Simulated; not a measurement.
# How long does PBE0 take for V2H4O7?

V2H4O7 has 13 atoms, and is taken here with a charge of +1 and with spin multiplicity 2. A run at the PBE0-D4/def2-TZVP level (331 basis functions) needed 42 s, on 4 threads of an Intel Xeon Platinum 8175M (Skylake). Every run below took under five minutes.

Neighbour distances include: V–V 2.71 Å, V–O 1.58 to 2.28 Å, O–O 1.41 Å, V–H 1.64 Å. Single points, computed with an electronic-structure code. Settings: def2-TZVP (331 functions); unrestricted; no search from other starts. Hardware for each run: 4 threads of an Intel Xeon Platinum 8175M (Skylake).

| Method | Energy (hartree) | Wall time | Notes |
| --- | --- | --- | --- |
| PBE-D4 | −2416.18717 | 18 s | started from an earlier run |
| HF | −2411.94519 | 85 s | started from an earlier run |
| PBE0-D4 | −2416.06339 | 42 s |  |

No ratio to PBE-D4 is drawn for PBE0-D4, since the runs differ in settings. ⟨S²⟩ of the unrestricted determinant reaches 2.10, against 0.75 for a pure spin state.

The PBE0-D4 run was launched with `dft run in.yaml --threads 4 --pin off --events-out ev --progress --plain --max-ram 8704MiB`.

Times are wall-clock times, each measured once on a shared host, where other jobs can slow it. The times of the program are those of a development build of December 2026. The results hold for the settings shown, and need not be converged.
